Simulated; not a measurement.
# Timings for C5N4: PBE, CCSD(T) and more

C5N4 has 9 atoms, and is taken here with a charge of +1 and with spin multiplicity 2. A run at the CCSD(T)/def2-TZVPP level (279 basis functions) finished in 73 s, on one NVIDIA H100 GPU and 2 threads of an AMD EPYC 7R13 (Zen 3).

Neighbour distances: C–N 1.15 Å, C–C 1.48 Å. Single points, run with an electronic-structure code. Settings: unrestricted. Each one ran with one NVIDIA H100 GPU and 2 threads of an AMD EPYC 7R13 (Zen 3).

| Method | Basis | Energy (hartree) | Correlation energy (hartree) | Wall time | Notes |
| --- | --- | --- | --- | --- | --- |
| PBE-D4 | def2-TZVPP (279 functions) | −408.61854 | – | 44 s |  |
| r²SCAN-D4 | def2-TZVPP (279 functions) | −408.84358 | – | 65 s |  |
| B3LYP-D4 | def2-TZVPP (279 functions) | −409.07822 | – | 16 s |  |
| PBE0-D4 | def2-TZVPP (279 functions) | −408.58089 | – | 33 s |  |
| ωB97M-V | def2-TZVPP (279 functions) | −408.94642 | – | 2.1 min |  |
| B2PLYP | def2-TZVPP (279 functions) | −408.74930 | – | 36 s | 9 frozen orbitals |
| MP2 | def2-QZVPP (513 functions) | −408.23037 | −1.50835 | 49 s | 9 frozen orbitals |
| CCSD(T) | def2-TZVPP (279 functions) | −408.21676 | −1.51044 | 73 s | 9 frozen orbitals |

No ratio to PBE-D4/def2-TZVPP is drawn for the higher levels, because of different settings or searches for a lower state.

The CCSD(T)/def2-TZVPP run was launched with `dft run in.yaml --threads 2 --pin off --events-out ev --progress --plain --max-ram 32768MiB --backend cuda --devices 0, --max-vram 18GiB`.

Each time is the wall time of a single run on a host shared with other jobs, which makes it rough. Other jobs may have used the GPU too. The program was a development build of December 2026, and later builds may differ in speed. Unless noted, its times include a search for a lower state from other starts. The results hold for the settings shown, and need not be converged.
